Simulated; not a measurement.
# C16H8HfN8O at 3 levels of theory: results, times and hardware

C16H8HfN8O has 34 atoms, and is taken here with a charge of −1 and with spin multiplicity 2. A run at the PBE0-D4/def2-TZVP level (863 basis functions) took 26 s, on one NVIDIA H100 GPU and 2 threads of an AMD EPYC 7R13 (Zen 3). Every run below took under a minute.

Neighbour distances include: Hf–O 1.80 Å, Hf–N 2.21 Å, C–N 1.34 to 1.38 Å, C–C 1.37 to 1.46 Å. Single points, computed with an electronic-structure code. Settings: def2-TZVP (863 functions); unrestricted; no search from other starts; density fitting; core potential. Hardware for each run: one NVIDIA H100 GPU and 2 threads of an AMD EPYC 7R13 (Zen 3).

| Method | Energy (hartree) | Wall time | Notes |
| --- | --- | --- | --- |
| PBE-D4 | −1175.26674 | 15 s | started from an earlier run |
| PBE0-D4 | −1175.22731 | 26 s |  |
| r²SCAN0-D4 | −1175.71495 | 31 s | started from an earlier run |

No ratio to PBE-D4 is drawn for PBE0-D4 or r²SCAN0-D4, because of different settings or a start from an earlier run.

The PBE0-D4 run was launched with `dft run in.yaml --threads 2 --pin off --events-out ev --progress --plain --max-ram 22528MiB --backend cuda --devices 0, --max-vram 18GiB`.

Each time is the wall time of a single run on a shared host, where other jobs can slow it. Other jobs may have used the GPU too. The program was a development build of December 2026, and later builds may differ in speed. The results hold for the settings shown, and need not be converged.
